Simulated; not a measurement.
# How long does r²SCAN take for CH2BrMgSi?

CH2BrMgSi (SMILES C=[Si+][Mg][Br]) has 6 atoms, and is taken here with a charge of +1 and with spin multiplicity 1. A run at the r²SCAN-D4/def2-SVP level (92 basis functions) finished in 1.7 s, on 2 threads of an Arm Neoverse V2.

Neighbour distances: Mg–Br 2.31 Å, Mg–Si 2.65 Å, Si–C 1.75 Å, C–H 1.08 Å. Single points, run with an electronic-structure code. Hardware for each run: 2 threads of an Arm Neoverse V2.

| Method | Basis | Energy (hartree) | Wall time | Notes |
| --- | --- | --- | --- | --- |
| r²SCAN-D4 | def2-SVP (92 functions) | −3102.16650 | 1.7 s | no search from other starts |
| HF | STO-3G (43 functions) | −3065.78896 | 0.14 s |  |

No ratio is drawn from the two times, since the runs differ in settings.

The r²SCAN-D4/def2-SVP run was launched with `dft run input.yaml --threads 2 --pin off --max-ram 4350MiB --events-out events.jsonl --progress --plain --runs-dir runs`.

Times are wall-clock times, each measured once on a host shared with other jobs, which makes it rough. The program was a development build of December 2026, and later builds may differ in speed. Unless noted, its times include a search for a lower state from other starts. Results belong to these settings; their convergence is not shown here.
